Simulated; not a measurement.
# The cost of calculations on BeBH

BeBH has 3 atoms, and is taken here as neutral and with spin multiplicity 5, which need not be its ground state. A run at the CCSDT(Q)/cc-pVTZ level (74 basis functions) finished in 82 s, on 1 thread of an Intel Xeon at 2.7 GHz. Every run below took under five minutes.

Neighbour distances: Be–B 1.81 Å, B–H 1.19 Å. Single points, computed with an electronic-structure code.

| Method | Basis | Energy (hartree) | Correlation energy (hartree) | Wall time | Hardware | Notes |
| --- | --- | --- | --- | --- | --- | --- |
| PBE | cc-pVTZ (74 functions) | −39.83952 | – | 1.6 s | 1 thread, Intel Xeon at 2.7 GHz | unrestricted |
| revPBE | cc-pVTZ (74 functions) | −39.91277 | – | 1.5 s | 1 thread, Intel Xeon at 2.7 GHz | unrestricted |
| r²SCAN | cc-pVTZ (74 functions) | −39.90096 | – | 3.0 s | 1 thread, Intel Xeon at 2.7 GHz | unrestricted |
| HF | cc-pVTZ (74 functions) | −39.69006 | – | 0.58 s | 1 thread, Intel Xeon at 2.7 GHz | unrestricted |
| B3LYP | cc-pVTZ (74 functions) | −39.91855 | – | 1.4 s | 1 thread, Intel Xeon at 2.7 GHz | unrestricted |
| PBE0 | cc-pVTZ (74 functions) | −39.85270 | – | 1.9 s | 1 thread, Intel Xeon at 2.7 GHz | unrestricted |
| ωB97M-V | cc-pVTZ (74 functions) | −39.87442 | – | 3.6 s | 1 thread, Intel Xeon at 2.7 GHz | unrestricted |
| B2PLYP | cc-pVTZ (74 functions) | −39.85731 | – | 1.9 s | 1 thread, Intel Xeon at 2.7 GHz | 2 frozen orbitals; unrestricted |
| MP2 | 6-31++G** (44 functions) | −39.74202 | −0.06380 | 0.46 s | 1 thread, Intel Xeon at 2.7 GHz | 1 frozen orbital; unrestricted |
| RPA@PBE | cc-pVTZ (74 functions) | −39.88221 | −0.20758 | 1.6 s | 1 thread, Intel Xeon at 2.7 GHz | 2 frozen orbitals; unrestricted |
| SC-NEVPT2(6,6) | 6-31G* (32 functions) | −39.73582 | – | 0.09 s | 1 thread, AMD EPYC 9B45 (Zen 5) | restricted open-shell; density fitting |
| CCSD(T) | cc-pVTZ (74 functions) | −39.78468 | −0.09462 | 3.5 s | 1 thread, Intel Xeon at 2.7 GHz | 2 frozen orbitals; unrestricted |
| CCSD(T) | def2-QZVPP (123 functions) | −39.78971 | −0.09761 | 3.8 s | 4 threads, Arm Neoverse N1 | 2 frozen orbitals; unrestricted |
| CCSDT(Q) | cc-pVTZ (74 functions) | −39.78568 | −0.09562 | 82 s | 1 thread, Intel Xeon at 2.7 GHz | 2 frozen orbitals; unrestricted |
| full CI | cc-pVDZ (33 functions) | −39.76482 | – | 52 s | 1 thread, AMD EPYC 9B45 (Zen 5) | 2 frozen orbitals; restricted open-shell |

No ratio to PBE/cc-pVTZ is drawn for the higher levels, because of different hardware or settings or searches for a lower state. CCSDT(Q)/cc-pVTZ lies 1.00 millihartree below CCSD(T)/cc-pVTZ.

The CCSDT(Q)/cc-pVTZ run was launched with `dft run in.yaml --threads 1 --pin off --events-out ev --progress --plain --max-ram 2393MiB`.

Each time is the wall time of a single run on a host shared with other jobs, which makes it rough. The times of the program are those of a development build of December 2026. Unless noted, its times include a search for a lower state from other starts. Results belong to these settings; their convergence is not shown here.
